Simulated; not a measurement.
Timings for CH7BrSi: PBE, CCSD(T) and more

CH7BrSi has 10 atoms, and is taken here as neutral and with spin multiplicity 1. A run at the CCSD(T)/def2-TZVPP level (219 basis functions) took 82 s, on 4 threads of an Arm Neoverse V2.

Neighbour distances: Si–Br 2.22 Å, Si–H 1.48 Å, C–H 1.09 Å. No bond of normal length joins SiH3Br and CH4, which come within 2.99 Å. The geometry need not be a minimum. Single points, computed with an electronic-structure code. Hardware for each run: 4 threads of an Arm Neoverse V2.

Method     Basis                       Energy (hartree)  Correlation energy (hartree)  HOMO–LUMO gap (eV)  Wall time  Notes
LDA        def2-TZVPP (219 functions)  −2900.85780       –                             –                   0.80 s
PBE-D4     def2-TZVPP (219 functions)  −2905.41887       –                             –                   1.4 s
B97M-V     def2-TZVPP (219 functions)  −2905.48950       –                             –                   6.5 s
r²SCAN-D4  def2-TZVPP (219 functions)  −2905.95448       –                             –                   2.5 s
HF         STO-3G (39 functions)       −2871.77832       –                             –                   0.10 s
B3LYP-D4   def2-TZVPP (219 functions)  −2906.09672       –                             –                   1.8 s
PBE0-D4    def2-TZVPP (219 functions)  −2905.55233       –                             8.13                2.0 s
ωB97M-V    def2-TZVPP (219 functions)  −2905.81425       –                             –                   6.5 s
PBE-QIDH   def2-TZVPP (219 functions)  −2905.15216       –                             –                   3.6 s      15 frozen orbitals
MP2        def2-QZVPP (426 functions)  −2904.36978       −0.94594                      –                   14 s       15 frozen orbitals
RPA@PBE    def2-TZVPP (219 functions)  −2904.35877       −1.03708                      –                   3.3 s      15 frozen orbitals
CCSD(T)    def2-TZVPP (219 functions)  −2904.03586       −0.67296                      –                   82 s       15 frozen orbitals

With matching settings and hardware, PBE-QIDH/def2-TZVPP took about 2.6 times as long as PBE-D4/def2-TZVPP, RPA@PBE/def2-TZVPP about 2.4 times and CCSD(T)/def2-TZVPP about 61 times. No ratio to PBE-D4/def2-TZVPP is drawn for MP2/def2-QZVPP, since the runs differ in settings.

The CCSD(T)/def2-TZVPP run was launched with:
    dft run in.yaml --threads 4 --pin off --events-out ev --progress --plain --max-ram 9574MiB

Times are wall-clock times, each measured once on a host shared with other jobs, which makes it rough. The program was a development build of December 2026, and later builds may differ in speed. Unless noted, its times include a search for a lower state from other starts. Results belong to these settings; their convergence is not shown here.
